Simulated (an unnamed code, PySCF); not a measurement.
# The cost of calculations on CH5ClGeO2

CH5ClGeO2 (SMILES C[O][GeH]([OH])[Cl]) has 10 atoms, and is taken here as neutral and with spin multiplicity 1. A run at the CCSD(T)/def2-TZVPP level (253 basis functions) finished in 3.6 min in the unnamed code, on 4 threads of an Intel Xeon Platinum 8259CL (Cascade Lake).

Neighbour distances include: Ge–Cl 2.15 Å, Ge–O 1.75 to 1.76 Å, C–O 1.41 Å, Ge–H 1.53 Å. Single points, run with the unnamed code. Each run used 4 threads of an Intel Xeon Platinum 8259CL (Cascade Lake).

| Method | Basis | Energy (hartree) | Correlation energy (hartree) | HOMO–LUMO gap (eV) | Dipole (D) | Wall time | Notes |
| --- | --- | --- | --- | --- | --- | --- | --- |
| BLYP-D4 | def2-TZVPP (253 functions) | −2728.96892 | – | 5.69 | – | 2.3 s |  |
| revPBE-D4 | def2-TZVPP (253 functions) | −2728.66010 | – | 5.82 | – | 2.1 s |  |
| B97M-V | def2-TZVPP (253 functions) | −2728.39826 | – | 6.56 | – | 7.0 s |  |
| r²SCAN-D4 | def2-TZVPP (253 functions) | −2728.81624 | – | 6.49 | 1.43 | 4.8 s | also forces |
| CAM-B3LYP-D4 | def2-TZVPP (253 functions) | −2729.02322 | – | 10.87 | – | 4.9 s |  |
| HSE06-D4 | def2-TZVPP (253 functions) | −2728.31657 | – | 7.64 | – | 4.7 s |  |
| PBE0-D4 | def2-TZVPP (253 functions) | −2728.33309 | – | 8.42 | – | 4.0 s |  |
| PBE-QIDH | def2-TZVPP (253 functions) | −2727.89624 | – | – | – | 7.0 s | 17 frozen orbitals |
| MP2 | def2-QZVPP (480 functions) | −2727.05252 | −1.42619 | – | – | 30 s | 17 frozen orbitals |
| RPA@PBE | def2-TZVPP (253 functions) | −2727.20018 | −1.71751 | – | – | 6.0 s | 17 frozen orbitals |
| CCSD(T) | def2-TZVPP (253 functions) | −2726.72818 | −1.16614 | – | – | 3.6 min | 17 frozen orbitals |

With matching settings and hardware, PBE-QIDH/def2-TZVPP took about 3.1 times as long as BLYP-D4/def2-TZVPP, RPA@PBE/def2-TZVPP about 2.7 times and CCSD(T)/def2-TZVPP about 96 times. No ratio to BLYP-D4/def2-TZVPP is drawn for r²SCAN-D4/def2-TZVPP or MP2/def2-QZVPP, since the runs differ in settings.

Neighbour distances include: Ge–Cl 2.15 Å, Ge–O 1.75 to 1.76 Å, C–O 1.41 Å, Ge–H 1.53 Å. Single points, computed with PySCF 2.14.0. Each run used 1 thread of an Intel Xeon at 2.5 GHz (Skylake/Cascade Lake).

| Method | Basis | Energy (hartree) | HOMO–LUMO gap (eV) | Dipole (D) | Notes |
| --- | --- | --- | --- | --- | --- |
| HF | def2-SVP (117 functions) | −2724.89818 | 16.68 | 1.66 | also forces |
| PBE0 | def2-SVP (117 functions) | −2727.66954 | 8.64 | 1.42 | also forces |
| B2PLYP | def2-TZVP (208 functions) | −2728.31187 | – | – | 17 frozen orbitals |

No ratio to HF/def2-SVP is drawn for PBE0/def2-SVP or B2PLYP/def2-TZVP, because of different settings or possibly different loads on the hosts. A busy host probably lengthened the run of PBE0/def2-SVP.

The CCSD(T)/def2-TZVPP run was launched with `dft run in.yaml --threads 4 --pin off --events-out ev --progress --plain --max-ram 10444MiB`.

Times are wall-clock times, each measured once on a host shared with other jobs, which makes it rough. The unnamed code was a development build of December 2026, and later builds may differ in speed. Unless noted, its times include a search for a lower state from other starts. Results belong to these settings; their convergence is not shown here.
